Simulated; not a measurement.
# Ga7P7H20: results and run times by method

Ga7P7H20 has 34 atoms, and is taken here as neutral and with spin multiplicity 1. A run at the RPA@PBE/def2-SVP level (450 basis functions) needed 13 s, on one NVIDIA H100 GPU and 2 threads of an AMD EPYC 7R13 (Zen 3), building on an earlier run. Every run below took under a minute.

Neighbour distances: Ga–P 2.36 to 2.47 Å, Ga–H 1.57 to 1.58 Å, P–H 1.43 Å. Single points, run with an electronic-structure code. Settings: no search from other starts. Each one ran with one NVIDIA H100 GPU and 2 threads of an AMD EPYC 7R13 (Zen 3).

| Method | Basis | Energy (hartree) | Correlation energy (hartree) | HOMO–LUMO gap (eV) | Dipole (D) | Wall time | Notes |
| --- | --- | --- | --- | --- | --- | --- | --- |
| PBE-D4 | def2-TZVP (715 functions) | −15872.73843 | – | 3.60 | – | 9.0 s | density fitting; started from an earlier run |
| r²SCAN-D4 | def2-TZVP (715 functions) | −15875.62965 | – | 3.97 | – | 12 s | density fitting; started from an earlier run |
| HF | STO-3G (209 functions) | −15676.77629 | – | 11.48 | – | 5.5 s |  |
| B3LYP-D4 | def2-TZVP (715 functions) | −15876.44593 | – | 5.04 | – | 9.0 s | density fitting; started from an earlier run |
| PBE0-D4 | def2-TZVP (715 functions) | −15873.24439 | – | 5.38 | 11.83 | 20 s | density fitting; started from an earlier run; also forces |
| r²SCAN0-D4 | def2-TZVP (715 functions) | −15875.42331 | – | 5.61 | – | 11 s | density fitting; started from an earlier run |
| MP2 | def2-SVP (450 functions) | −15859.74905 | −2.42337 | – | – | 7.5 s | 98 frozen orbitals; started from an earlier run |
| RPA@PBE | def2-SVP (450 functions) | −15860.92472 | −3.85698 | – | – | 13 s | 98 frozen orbitals; started from an earlier run |

No ratio to PBE-D4/def2-TZVP is drawn for the higher levels, because of different settings or a start from an earlier run.

The RPA@PBE/def2-SVP run was launched with `dft run in.yaml --threads 2 --pin off --events-out ev --progress --plain --max-ram 32768MiB --backend cuda --devices 0, --max-vram 18GiB`.

Times are wall-clock times, each measured once on a host shared with other jobs, which makes it rough. Other jobs may have used the GPU too. The times of the program are those of a development build of December 2026. Results belong to these settings; their convergence is not shown here.
